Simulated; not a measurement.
# The cost of calculations on CH3BrSn

CH3BrSn has 6 atoms, and is taken here as neutral and with spin multiplicity 1. A run at the r²SCAN-D4/def2-SVP level (87 basis functions) took 3.3 s, on 1 thread of an Arm Neoverse V1.

Neighbour distances: Sn–Br 2.82 Å, Sn–C 2.02 Å, C–Br 2.04 Å, C–H 1.08 Å. No bond of normal length joins CHBrSn, H and H, which come within 0.81 Å. Single points, computed with an electronic-structure code. Each one ran with 1 thread of an Arm Neoverse V1.
- r²SCAN-D4 (def2-SVP, 87 functions; no search from other starts; core potential): 3.3 s; energy −2827.96011 hartree
- HF (STO-3G, 53 functions): 1.1 s; energy −8546.93242 hartree

No cost ratio is given, since the runs differ in settings.

The r²SCAN-D4/def2-SVP run was launched with `dft run input.yaml --threads 1 --pin off --max-ram 2610MiB --events-out events.jsonl --progress --plain --runs-dir runs`.

Each time is the wall time of a single run on a shared host, where other jobs can slow it. The program was a development build of December 2026, and later builds may differ in speed. Unless noted, its times include a search for a lower state from other starts. The results hold for the settings shown, and need not be converged.
